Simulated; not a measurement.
The cost of calculations on NbSi

NbSi has 2 atoms, and is taken here with a charge of +1 and with spin multiplicity 3, which need not be its ground state. A run at the B2PLYP/def2-QZVPP level (151 basis functions) finished in 10 s, on one NVIDIA H100 GPU and 2 threads of an AMD EPYC 7R13 (Zen 3). Every run below took under five minutes.

Neighbour distances: Nb–Si 2.29 Å. Single points, computed with an electronic-structure code. Settings: def2-QZVPP (151 functions); unrestricted; core potential.

Method   Energy (hartree)  Wall time  Hardware                                            Notes
BLYP     −346.04253        8.0 s      1 × NVIDIA H100 + 2 threads, AMD EPYC 7R13 (Zen 3)
PBE      −345.92954        6.0 s      1 × NVIDIA H100 + 2 threads, AMD EPYC 7R13 (Zen 3)
B97M-V   −345.98153        13 s       1 × NVIDIA H100 + 2 threads, AMD EPYC 7R13 (Zen 3)
r²SCAN   −346.05378        20 s       1 × NVIDIA H100 + 2 threads, AMD EPYC 7R13 (Zen 3)
HF       −344.98614        93 s       1 thread, AMD EPYC 7R13 (Zen 3)
B3LYP    −346.08989        3.7 s      1 × NVIDIA H100 + 2 threads, AMD EPYC 7R13 (Zen 3)
PBE0     −345.91952        7.0 s      1 × NVIDIA H100 + 2 threads, AMD EPYC 7R13 (Zen 3)
ωB97M-V  −345.93814        6.0 s      1 × NVIDIA H100 + 2 threads, AMD EPYC 7R13 (Zen 3)
B2PLYP   −345.76215        10 s       1 × NVIDIA H100 + 2 threads, AMD EPYC 7R13 (Zen 3)  9 frozen orbitals

No ratio to PBE is drawn for the higher levels, because of searches for a lower state. ⟨S²⟩ of the unrestricted determinant reaches 3.52, against 2.00 for a pure spin state.

The B2PLYP run was launched with:
    dft run in.yaml --threads 2 --pin off --events-out ev --progress --plain --max-ram 15360MiB --backend cuda --devices 0, --max-vram 18GiB

Each time is the wall time of a single run on a host shared with other jobs, which makes it rough. Other jobs may have used the GPU too. The times of the program are those of a development build of December 2026. Unless noted, its times include a search for a lower state from other starts. The results hold for the settings shown, and need not be converged.
